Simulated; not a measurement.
# What r²SCAN and CCSD(T) cost for C4H7FO3

C4H7FO3 (SMILES COC(F)OC(C)=O) has 15 atoms, and is taken here as neutral and with spin multiplicity 1. A run at the CCSD(T)/def2-SVP level (147 basis functions) took 50 s, on 4 threads of an Arm Neoverse V1. Every run below took under a minute.

Neighbour distances: C–F 1.34 Å, C–O 1.21 to 1.42 Å, C–C 1.50 Å, C–H 1.10 to 1.11 Å. Single points, computed with an electronic-structure code. Hardware for each run: 4 threads of an Arm Neoverse V1.

| Method | Basis | Energy (hartree) | Correlation energy (hartree) | Wall time | Notes |
| --- | --- | --- | --- | --- | --- |
| MP2 | def2-TZVPP (346 functions) | −481.39476 | −1.60760 | 9.6 s | 8 frozen orbitals |
| CCSD(T) | def2-SVP (147 functions) | −480.57285 | −1.35858 | 50 s | 8 frozen orbitals |

No cost ratio is given, since the runs differ in settings.

Another geometry was used too. Neighbour distances: C–F 1.35 Å, C–O 1.20 to 1.42 Å, C–C 1.50 Å, C–H 1.09 to 1.11 Å. Single point, computed with an electronic-structure code. Settings: def2-SVP (147 functions); no search from other starts. r²SCAN-D4 took 2.0 s on 4 threads of an Arm Neoverse V1. Result: energy −481.55197 hartree.

The CCSD(T)/def2-SVP run was launched with `dft run input.yaml --threads 4 --pin off --max-ram 7830MiB --events-out events.jsonl --progress --plain --runs-dir runs`.

Each time is the wall time of a single run on a host shared with other jobs, which makes it rough. The times of the program are those of a development build of December 2026. Unless noted, its times include a search for a lower state from other starts. Results belong to these settings; their convergence is not shown here.
